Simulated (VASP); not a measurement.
# What PBE and HSE06 cost for NbTe

The system is a crystal of composition NbTe. A run at the HSE06 level (2 atoms, 6×6×6 k mesh) finished in 72 min in VASP, with 1 MPI rank on an Intel Xeon (Emerald Rapids).

Cell: 2 atoms, space group F-43m, edges of 4.504 Å, angles of 60°, 32.30 Å³ per atom. Single points with populations and fields on a grid, computed with VASP 6.6.1. Settings: spin-polarised.
- PBE (plane waves to 520 eV with PAW (Nb_sv, Te); 10×10×10 mesh): 69 s with 1 MPI rank on an Intel Xeon 6975P-C (Granite Rapids); no gap, pressure −0.1 GPa, net moment 2.21 μB
- r²SCAN (plane waves to 550 eV with PAW (Nb_sv, Te); 10×10×10 mesh): 5.7 min with 1 MPI rank on an AMD EPYC (Zen 5); no gap, pressure −0.2 GPa, net moment 2.30 μB
- HSE06 (plane waves to 400 eV with PAW (Nb_sv, Te); 6×6×6 mesh): 72 min with 1 MPI rank on an Intel Xeon (Emerald Rapids); no gap, pressure −0.8 GPa, net moment 2.40 μB

No ratio to PBE is drawn for r²SCAN or HSE06, since the runs differ in hardware and settings. The times of r²SCAN and HSE06 include a first step with PBE, which took 89 s and 21 s.

Each step of the HSE06 run was launched with `mpirun -np 1 vasp_std > vasp.out`.

Times are wall-clock times, each measured once on a host shared with other jobs, which makes it rough. The results hold for the settings shown, and need not be converged.
